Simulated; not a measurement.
# GeI2 at 10 levels of theory: results, times and hardware

GeI2 has 3 atoms, and is taken here with a charge of −1 and with spin multiplicity 2. A run at the CCSD(T)/def2-SVPD level (108 basis functions) needed 23 s, on 4 threads of an Arm Neoverse V1, building on an earlier run. Every run below took under a minute.

Neighbour distances: Ge–I 2.71 Å. Single points, computed with an electronic-structure code. Settings: unrestricted; no search from other starts; core potential; started from an earlier run. Hardware for each run: 4 threads of an Arm Neoverse V1.

| Method | Basis | Energy (hartree) | Correlation energy (hartree) | Wall time | Notes |
| --- | --- | --- | --- | --- | --- |
| BLYP-D4 | def2-TZVPD (172 functions) | −2672.53761 | – | 4.0 s |  |
| PBE-D4 | def2-TZVPD (172 functions) | −2672.24545 | – | 3.3 s |  |
| r²SCAN-D4 | def2-TZVPD (172 functions) | −2672.80070 | – | 7.5 s |  |
| CAM-B3LYP-D4 | def2-TZVPD (172 functions) | −2672.70581 | – | 10 s |  |
| LC-ωPBE | def2-TZVPD (172 functions) | −2672.35850 | – | 4.6 s |  |
| r²SCANh-D4 | def2-TZVPD (172 functions) | −2672.77299 | – | 10 s |  |
| PBE-QIDH | def2-TZVPD (172 functions) | −2671.70350 | – | 8.5 s | 17 frozen orbitals |
| MP2 | def2-TZVPD (172 functions) | −2670.05764 | −1.21963 | 4.6 s | 17 frozen orbitals |
| RPA@PBE | def2-TZVPD (172 functions) | −2670.36325 | −1.57166 | 7.5 s | 17 frozen orbitals |
| CCSD(T) | def2-SVPD (108 functions) | −2669.04652 | −0.48754 | 23 s | 17 frozen orbitals |

No ratio to PBE-D4/def2-TZVPD is drawn for the higher levels, because of different settings or a start from an earlier run. The highest filled level lies above zero in at least one run, where the extra charge is then held only by the finite basis.

The CCSD(T)/def2-SVPD run was launched with `dft run in.yaml --threads 4 --pin off --events-out ev --progress --plain --max-ram 3916MiB`.

Each time is the wall time of a single run on a shared host, where other jobs can slow it. The program was a development build of December 2026, and later builds may differ in speed. Results belong to these settings; their convergence is not shown here.
